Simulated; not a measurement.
# How long does CCSD(T) take for Si2H3O?

Si2H3O has 6 atoms, and is taken here as neutral and with spin multiplicity 2. A run at the CCSD(T)/def2-TZVPP level (157 basis functions) took 31 s, on 2 threads of an Intel Xeon 6975P-C (Granite Rapids). Every run below took under a minute.

Neighbour distances: Si–Si 2.28 Å, Si–O 2.05 Å, Si–H 1.52 Å, O–H 0.96 to 0.97 Å. Single points, run with an electronic-structure code. Settings: def2-TZVPP (157 functions); unrestricted. Hardware for each run: 2 threads of an Intel Xeon 6975P-C (Granite Rapids).
- PBE-D4: 3.4 s; energy −655.58369 hartree
- r²SCAN-D4: 8.0 s; energy −655.85755 hartree
- B3LYP-D4: 6.0 s; energy −656.00135 hartree
- PBE0-D4: 6.0 s; energy −655.63019 hartree
- ωB97M-V: 13 s; energy −655.88237 hartree
- CCSD(T) (11 frozen orbitals): 31 s; energy −654.92400 hartree, correlation energy −0.51057 hartree

No ratio to PBE-D4 is drawn for the higher levels, because of different settings or searches for a lower state. ⟨S²⟩ of the unrestricted determinant reaches 0.93, against 0.75 for a pure spin state.

The CCSD(T) run was launched with `dft run in.yaml --threads 2 --pin off --events-out ev --progress --plain --max-ram 4352MiB`.

Times are wall-clock times, each measured once on a host shared with other jobs, which makes it rough. The program was a development build of December 2026, and later builds may differ in speed. Unless noted, its times include a search for a lower state from other starts. Results belong to these settings; their convergence is not shown here.
